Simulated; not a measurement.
# NpN2: results and run times by method

The system is a crystal of composition NpN2. A run at the r²SCAN level (3 atoms, 12×12×6 k mesh) finished in 36 s, on 2 threads of an Intel Xeon 6975P-C (Granite Rapids). Every run below took under a minute.

Cell: 3 atoms, space group P-3m1, edges of 3.467, 3.467 and 7.204 Å, angles of 90°, 90° and 120°, 25.00 Å³ per atom. Single points with forces and stress, run with an electronic-structure code. Settings: a 12×12×6 k mesh. Each run used 2 threads of an Intel Xeon 6975P-C (Granite Rapids).
- PBE (plane waves to 420 eV with PAW; no spin polarisation): 2.3 s; no gap, pressure −1.2 GPa, largest force 0.005 eV/Å
- r²SCAN (plane waves to 500 eV with PAW; spin-polarised; also populations and fields on a grid): 36 s; gap 0.83 eV, pressure −0.7 GPa, largest force 0.076 eV/Å, net moment 1.00 μB

No cost ratio is given, since the runs differ in settings.

The r²SCAN run was launched with `dft run input.yaml --threads 2 --pin off --max-ram 3072MiB --backend cpu --events-out ev --progress --plain --runs-dir out`.

Times are wall-clock times, each measured once on a shared host, where other jobs can slow it. The program was a development build of December 2026, and later builds may differ in speed. With spin, its times can include a search for a lower state. Gaps are read on the k mesh, which can miss the band edges. Some runs may not have reached the lowest state. Results belong to these settings; their convergence is not shown here.
